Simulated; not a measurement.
# What r²SCAN and CCSD(T) cost for CH2GaInS

CH2GaInS has 6 atoms, and is taken here as neutral and with spin multiplicity 1. A run at the CCSD(T)/def2-SVP level (100 basis functions) took 15 s, on 1 thread of an Arm Neoverse V2. Every run below took under a minute.

Neighbour distances include: In–S 2.56 Å, Ga–S 2.49 Å, Ga–C 2.14 Å, C–S 1.85 Å. Single points, run with an electronic-structure code. Settings: core potential. Hardware for each run: 1 thread of an Arm Neoverse V2.
- MP2 (def2-TZVPP, 199 functions; 19 frozen orbitals): 11 s; energy −2549.91006 hartree, correlation energy −0.83389 hartree
- CCSD(T) (def2-SVP, 100 functions; 19 frozen orbitals): 15 s; energy −2549.22765 hartree, correlation energy −0.58747 hartree

No cost ratio is given, since the runs differ in settings.

Another geometry was used too. Neighbour distances include: In–S 2.54 Å, Ga–S 2.43 Å, Ga–C 2.19 Å, C–S 1.88 Å. Single point, computed with an electronic-structure code. Settings: def2-SVP (100 functions); no search from other starts; core potential. r²SCAN-D4 took 3.6 s on 1 thread of an Arm Neoverse V2. Result: energy −2552.13277 hartree, HOMO–LUMO gap 2.76 eV.

The CCSD(T)/def2-SVP run was launched with `dft run input.yaml --threads 1 --pin off --max-ram 2610MiB --events-out events.jsonl --progress --plain --runs-dir runs`.

Times are wall-clock times, each measured once on a host shared with other jobs, which makes it rough. The times of the program are those of a development build of December 2026. Unless noted, its times include a search for a lower state from other starts. The results hold for the settings shown, and need not be converged.
